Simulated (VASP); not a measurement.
# What RPBE and r²SCAN cost for ZrB2

The system is a periodic cell of composition ZrB2. A run at the r²SCAN level (6 atoms, 4×6×4 shifted k mesh) took 2.8 min in VASP, with 1 MPI rank on an AMD EPYC 9R45 (Zen 5). Every run below took under five minutes.

Cell: 6 atoms, space group P1, edges of 4.889, 3.252 and 4.889 Å, angles of 72.8°, 97.7° and 71.8°, 11.39 Å³ per atom. Single points with forces and stress, run with VASP 6.6.1. Settings: a 4×6×4 shifted k mesh; no spin polarisation.

| Method | Basis | Gap (eV) | Pressure (GPa) | Largest force (eV/Å) | Wall time | Hardware | Notes |
| --- | --- | --- | --- | --- | --- | --- | --- |
| RPBE | PAW (B, Zr_sv), 500 eV | none | −12.7 | 2.012 | 60 s | 1 MPI rank, Intel Xeon Platinum 8481C (Sapphire Rapids) |  |
| r²SCAN | PAW (B, Zr_sv), 520 eV | none | −16.2 | 1.987 | 2.8 min | 1 MPI rank, AMD EPYC 9R45 (Zen 5) | also fields on a grid |

No cost ratio is given, since the runs differ in hardware and settings. The forces show that the atoms are well away from equilibrium. The time of r²SCAN includes a first step with PBE, which took 37 s.

Each step of the r²SCAN run was launched with `mpirun -np 1 vasp_std > vasp.out`.

Each time is the wall time of a single run on a host shared with other jobs, which makes it rough. The results hold for the settings shown, and need not be converged.
